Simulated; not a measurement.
# What HF and r²SCAN cost for BSiPH5

BSiPH5 (SMILES B[PH2+][SiH]) has 8 atoms, and is taken here with a charge of +1 and with spin multiplicity 1. A run at the r²SCAN-D4/def2-SVP level (75 basis functions) needed 1.0 s, on 1 thread of an Intel Xeon 6975P-C (Granite Rapids). Every run below took under ten seconds.

Neighbour distances include: Si–P 2.35 Å, B–P 1.87 Å, P–H 1.38 to 1.39 Å, Si–H 1.49 Å. Single points, computed with an electronic-structure code. Each one ran with 1 thread of an Intel Xeon 6975P-C (Granite Rapids).

| Method | Basis | Energy (hartree) | HOMO–LUMO gap (eV) | Wall time | Notes |
| --- | --- | --- | --- | --- | --- |
| r²SCAN-D4 | def2-SVP (75 functions) | −658.03679 | 2.37 | 1.0 s | no search from other starts |
| HF | STO-3G (28 functions) | −649.58589 | – | 0.10 s |  |

No cost ratio is given, since the runs differ in settings.

The r²SCAN-D4/def2-SVP run was launched with `dft run input.yaml --threads 1 --pin off --max-ram 2610MiB --events-out events.jsonl --progress --plain --runs-dir runs`.

Each time is the wall time of a single run on a shared host, where other jobs can slow it. The times of the program are those of a development build of December 2026. Unless noted, its times include a search for a lower state from other starts. The results hold for the settings shown, and need not be converged.
